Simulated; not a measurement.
# Timings for InBSiH5O: HF and r²SCAN

InBSiH5O (SMILES BO[SiH2][InH]) has 9 atoms, and is taken here as neutral and with spin multiplicity 2. A run at the r²SCAN-D4/def2-SVP level (97 basis functions) took 2.2 s, on 2 threads of an Intel Xeon 6975P-C (Granite Rapids). Every run below took under ten seconds.

Neighbour distances include: In–Si 3.00 Å, Si–O 1.64 Å, B–O 1.31 Å, In–H 2.11 Å. Single points, run with an electronic-structure code. Settings: unrestricted. Each run used 2 threads of an Intel Xeon 6975P-C (Granite Rapids).

| Method | Basis | Energy (hartree) | Wall time | Notes |
| --- | --- | --- | --- | --- |
| r²SCAN-D4 | def2-SVP (97 functions) | −582.50628 | 2.2 s | no search from other starts; core potential |
| HF | STO-3G (51 functions) | −6069.54138 | 0.54 s |  |

No ratio is drawn from the two times, since the runs differ in settings.

The r²SCAN-D4/def2-SVP run was launched with `dft run input.yaml --threads 2 --pin off --max-ram 4350MiB --events-out events.jsonl --progress --plain --runs-dir runs`.

Each time is the wall time of a single run on a host shared with other jobs, which makes it rough. The times of the program are those of a development build of December 2026. Unless noted, its times include a search for a lower state from other starts. The results hold for the settings shown, and need not be converged.
